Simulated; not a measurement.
# How long does r²SCAN take for Ba3Ge5?

The system is a crystal of composition Ba3Ge5. A relaxation of cell and atoms at the r²SCAN level (16 atoms, 6×6×4 k mesh) needed 6.0 min, on 4 threads of an Arm Neoverse V1.

Starting cell: 16 atoms, space group Cmcm, edges of 6.775, 6.775 and 10.441 Å, angles of 90°, 90° and 79.7°, 29.47 Å³ per atom. Relaxations of cell and atoms, run with an electronic-structure code. Settings: a 6×6×4 k mesh; no spin polarisation.
- PBE (plane waves to 420 eV with PAW): 12 min on 1 thread of an Arm Neoverse V1; relaxed volume 29.44 Å³/atom, no gap
- r²SCAN (plane waves to 500 eV with PAW): 6.0 min on 4 threads of an Arm Neoverse V1; relaxed volume 29.21 Å³/atom, no gap

No ratio is drawn from the two times, since the runs differ in hardware and settings.

The r²SCAN run was launched with `dft run input.yaml --threads 4 --pin off --max-ram 8192MiB --backend cpu --events-out ev --progress --plain --runs-dir out`.

Each time is the wall time of a single run on a host shared with other jobs, which makes it rough. The times of the program are those of a development build of December 2026. The results hold for the settings shown, and need not be converged.
